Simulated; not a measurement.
# SnH3O2: results and run times by method

SnH3O2 has 6 atoms, and is taken here with a charge of −1 and with spin multiplicity 1. A run at the CCSD(T)/def2-TZVPPD level (187 basis functions) needed 5.8 min, on 2 threads of an Arm Neoverse V2.

Neighbour distances: Sn–O 2.08 Å, O–H 0.96 to 0.98 Å. No bond of normal length joins H2O and SnHO, which come within 1.85 Å. Single points, computed with an electronic-structure code. Settings: def2-TZVPPD (187 functions); core potential. Each run used 2 threads of an Arm Neoverse V2.

| Method | Energy (hartree) | Correlation energy (hartree) | HOMO–LUMO gap (eV) | Wall time | Notes |
| --- | --- | --- | --- | --- | --- |
| PBE-D4 | −366.50614 | – | – | 4.2 s |  |
| r²SCAN-D4 | −366.66267 | – | – | 8.5 s |  |
| B3LYP-D4 | −366.74991 | – | – | 5.5 s |  |
| PBE0-D4 | −366.50466 | – | 1.27 | 5.5 s |  |
| ωB97M-V | −366.56331 | – | – | 32 s |  |
| CCSD(T) | −365.76718 | −0.86511 | – | 5.8 min | 6 frozen orbitals |

On like hardware and at like settings, r²SCAN-D4 took about 2.0 times as long as PBE-D4, ωB97M-V about 7.6 times and CCSD(T) about 83 times. The highest filled level lies above zero in at least one run, where the extra charge is then held only by the finite basis.

The CCSD(T) run was launched with `dft run in.yaml --threads 2 --pin off --events-out ev --progress --plain --max-ram 4352MiB`.

Each time is the wall time of a single run on a shared host, where other jobs can slow it. The program was a development build of December 2026, and later builds may differ in speed. Unless noted, its times include a search for a lower state from other starts. The results hold for the settings shown, and need not be converged.
